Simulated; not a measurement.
# The cost of calculations on CrAl31As32

The system is a supercell of composition CrAl31As32 with a charge of −1 per cell. A run at the HSE06 level (64 atoms, 1×1×1 shifted k mesh) finished in 26 s, on one NVIDIA GB200 GPU and 8 threads of an Arm Neoverse V2. Every run below took under a minute.

Cell: 64 atoms, edges of 11.348 Å, angles of 90°, 22.83 Å³ per atom. Single point with forces, populations and analysis of states, run with an electronic-structure code. Settings: plane waves to 420 eV with PAW; a 1×1×1 shifted k mesh; no spin polarisation; symmetry off. HSE06 took 26 s on one NVIDIA GB200 GPU and 8 threads of an Arm Neoverse V2. Result: gap 1.85 eV, largest force 0.934 eV/Å.

The forces show that the atoms are well away from equilibrium.

Starting cell: 64 atoms, edges of 11.348 Å, angles of 90°, 22.83 Å³ per atom. Its atoms' positions may differ from those above. Relaxation of the atoms, run with an electronic-structure code. Further output: populations. Settings: plane waves to 420 eV with PAW; a 1×1×1 shifted k mesh; no spin polarisation; symmetry off. PBEsol took 3.8 s on one NVIDIA GB200 GPU and 8 threads of an Arm Neoverse V2. Result: gap 0.27 eV.

The HSE06 run was launched with `dft run in.yaml --threads 8 --pin off --max-ram 118750MiB --runs-dir r --events-out ev --progress --plain --backend cuda --devices 0, --max-vram 170GiB`.

Times are wall-clock times, each measured once on a host shared with other jobs, which makes it rough. Other jobs may have used the GPU too. The times of the program are those of a development build of December 2026. Gaps lie between the cell's highest filled and lowest empty level on the k mesh. Results belong to these settings; their convergence is not shown here.
